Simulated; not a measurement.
KBr: results and run times by method

The system is a periodic cell of composition KBr. A run at the HSE06 level (64 atoms, 1×1×1 k mesh) finished in 8.0 min, on 7 threads of an Arm Neoverse V2. Every run below took under ten minutes.

Cell: 64 atoms, space group P1, edges of 13.100 Å, angles of 90°, 35.13 Å³ per atom. Single points with forces, populations and analysis of states, computed with an electronic-structure code. Settings: a 1×1×1 k mesh; no spin polarisation. Each run used 7 threads of an Arm Neoverse V2.

Method  Basis        Gap (eV)  Largest force (eV/Å)  Wall time  Notes
PBEsol  PAW, 420 eV  4.21      0.739                 24 s       also stress
r²SCAN  PAW, 500 eV  5.00      0.850                 50 s
HSE06   PAW, 420 eV  5.53      0.828                 8.0 min

No ratio to PBEsol is drawn for r²SCAN or HSE06, since the runs differ in settings. The gap is 1.32 eV wider with HSE06 than with PBEsol. The forces show that the atoms are well away from equilibrium.

Times are wall-clock times, each measured once on a shared host, where other jobs can slow it. The program was a development build of December 2026, and later builds may differ in speed. Gaps are read on the k mesh, which can miss the band edges. The results hold for the settings shown, and need not be converged.
